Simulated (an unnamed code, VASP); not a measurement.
# The cost of calculations on B17GeN18

The system is a supercell of composition B17GeN18 with a charge of +1 per cell. A run at the HSE06 level (36 atoms, 1×1×1 shifted k mesh) took 8.1 s in the unnamed code, on 8 threads of an Intel Xeon Platinum 8488C (Sapphire Rapids), building on an earlier run.

Cell: 36 atoms, edges of 7.465, 7.465 and 6.495 Å, angles of 90°, 90° and 120°, 8.71 Å³ per atom. Single points with forces, computed with the unnamed code. Settings: a 1×1×1 shifted k mesh; no spin polarisation.

| Method | Basis | Gap (eV) | Largest force (eV/Å) | Wall time | Hardware | Notes |
| --- | --- | --- | --- | --- | --- | --- |
| PBE | PAW (an earlier set), 550 eV | 4.14 | 0.023 | 1.8 s | 1 × NVIDIA H100 + 2 threads, AMD EPYC 7R13 (Zen 3) |  |
| r²SCAN | PAW (an earlier set), 500 eV | 4.65 | 0.348 | 1.8 s | 1 × NVIDIA H100 + 2 threads, AMD EPYC 7R13 (Zen 3) |  |
| HSE06 | PAW (an earlier set), 420 eV | 5.59 | 0.325 | 8.1 s | 8 threads, Intel Xeon Platinum 8488C (Sapphire Rapids) | started from an earlier run; also populations and analysis of states |
| HSE06 | PAW (an earlier set), 420 eV | 5.59 | 0.326 | 4.8 s | 1 × NVIDIA H100 + 2 threads, AMD EPYC 7R13 (Zen 3) | started from an earlier run; also populations and analysis of states |

No ratio to PBE is drawn for r²SCAN, HSE06 (CPU) or HSE06 (GPU), since the runs differ in hardware or settings.

The cell is the same as above. Single points with forces and stress, run with VASP 6.6.1. Settings: a 1×1×1 shifted k mesh; no spin polarisation; symmetry off. Each one ran with 1 MPI rank on an Intel Xeon (Emerald Rapids).

| Method | Basis | Largest force (eV/Å) | Notes |
| --- | --- | --- | --- |
| PBE | PAW (B, Ge_d, N), 520 eV | 0.125 | also fields on a grid |
| r²SCAN | PAW (B, Ge_d, N), 580 eV | 0.355 |  |
| HSE06 | PAW (B, Ge_d, N), 520 eV | 0.432 | PRECFOCK = Fast |

The HSE06 (unnamed code, CPU) run was launched with `dft run input.yaml --threads 8 --pin off --max-ram 18841MiB --backend cpu --events-out ev --progress --plain --runs-dir out`.

Each time is the wall time of a single run on a host shared with other jobs, which makes it rough. Other jobs may have used the GPU too. The times of the unnamed code are those of a development build of December 2026. Gaps lie between the cell's highest filled and lowest empty level on the k mesh. The 1×1×1 mesh is coarse, and a denser one would cost more. The results hold for the settings shown, and need not be converged.
